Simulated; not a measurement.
# Timings for C52O: PBE, HSE06 and more

The system is a supercell of composition C52O with a charge of −1 per cell. A run at the HSE06 level (53 atoms, 1×1×1 shifted k mesh) took 35 s, on 8 threads of an Intel Xeon 6975P-C (Granite Rapids), building on an earlier run. Every run below took under a minute.

Cell: 53 atoms, edges of 7.577 Å, angles of 60°, 5.80 Å³ per atom. Single points with forces, computed with an electronic-structure code. Settings: spin-polarised; total moment held. Hardware for each run: 8 threads of an Intel Xeon 6975P-C (Granite Rapids).
- PBE (plane waves to 420 eV with PAW (an earlier set); 2×2×2 shifted mesh; started from an earlier run; also populations, field gradients and analysis of states): 5.7 s; gap 0.03 eV, largest force 0.024 eV/Å, net moment 1.00 μB
- r²SCAN (plane waves to 500 eV with PAW (an earlier set); 2×2×2 shifted mesh): 14 s; gap 0.66 eV, largest force 0.639 eV/Å, net moment 1.00 μB
- HSE06 (plane waves to 420 eV with PAW (an earlier set); 1×1×1 shifted mesh; started from an earlier run; also populations, field gradients and analysis of states): 35 s; gap 2.30 eV, largest force 1.553 eV/Å, net moment 1.00 μB

No ratio to PBE is drawn for r²SCAN or HSE06, since the runs differ in settings. At one k point in this cell, the results of HSE06 may be off.

The HSE06 run was launched with `dft run input.yaml --threads 8 --pin off --max-ram 18841MiB --backend cpu --events-out ev --progress --plain --runs-dir out`.

Each time is the wall time of a single run on a shared host, where other jobs can slow it. The program was a development build of December 2026, and later builds may differ in speed. With spin, its times can include a search for a lower state. Gaps lie between the cell's highest filled and lowest empty level on the k mesh. The 1×1×1 mesh is coarse, and a denser one would cost more. The results hold for the settings shown, and need not be converged.
